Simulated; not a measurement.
# What PBE and r²SCAN cost for La2YAs3

The system is a crystal of composition La2YAs3. A run at the r²SCAN level (6 atoms, 8×8×8 k mesh) needed 31 s, on 2 threads of an Arm Neoverse V2.

Cell: 6 atoms, space group I4/mmm, edges of 9.603 Å, angles of 154.1°, 154.1° and 37°, 28.19 Å³ per atom. Single points with forces, stress and bands on a path, run with an electronic-structure code. Settings: an 8×8×8 k mesh; no spin polarisation. Hardware for each run: 2 threads of an Arm Neoverse V2.

| Method | Basis | Gap (eV) | Pressure (GPa) | Largest force (eV/Å) | Wall time |
| --- | --- | --- | --- | --- | --- |
| PBE | PAW, 420 eV | none | −0.2 | 0.016 | 14 s |
| r²SCAN | PAW, 500 eV | none | 0.0 | 0.001 | 31 s |

No cost ratio is given, since the runs differ in settings.

The r²SCAN run was launched with `dft run input.yaml --threads 2 --pin off --max-ram 3686MiB --backend cpu --events-out ev --progress --plain --runs-dir out`.

Times are wall-clock times, each measured once on a shared host, where other jobs can slow it. The program was a development build of December 2026, and later builds may differ in speed. Results belong to these settings; their convergence is not shown here.
